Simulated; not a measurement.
# What PBE and PBE0 cost for AlSiH6Cl

AlSiH6Cl has 9 atoms, and is taken here as neutral and with spin multiplicity 1. A geometry optimisation at the PBE0-D4/6-31G* level (69 basis functions) took 17 s, on 1 thread of an Arm Neoverse V2.

Neighbour distances at the start: Al–Cl 2.20 Å, Si–H 1.48 Å, Al–H 1.58 Å. No bond of normal length joins AlH2Cl and SiH4, which come within 2.12 Å. Geometry optimisation, computed with an electronic-structure code. Settings: 6-31G* (69 functions). PBE0-D4 took 17 s on 1 thread of an Arm Neoverse V2. Result: energy −995.31280 hartree, dipole 3.34 D.

Neighbour distances at the start: Al–Cl 2.21 Å, Si–H 1.49 to 1.50 Å, Al–H 1.60 Å. No bond of normal length joins AlH2Cl and SiH4, which come within 2.15 Å. Geometry optimisation, run with an electronic-structure code. Settings: cc-pVDZ (84 functions). PBE-D4 took 12 s on 2 threads of an AMD EPYC 9R45 (Zen 5). Result: energy −995.26031 hartree, dipole 3.23 D.

The PBE0-D4/6-31G* run was launched with `dft run input.yaml --threads 1 --pin off --max-ram 2048MiB --backend cpu --events-out ev --progress --plain --runs-dir out`.

Times are wall-clock times, each measured once on a shared host, where other jobs can slow it. The times of the program are those of a development build of December 2026. Unless noted, its times include a search for a lower state from other starts. The results hold for the settings shown, and need not be converged.
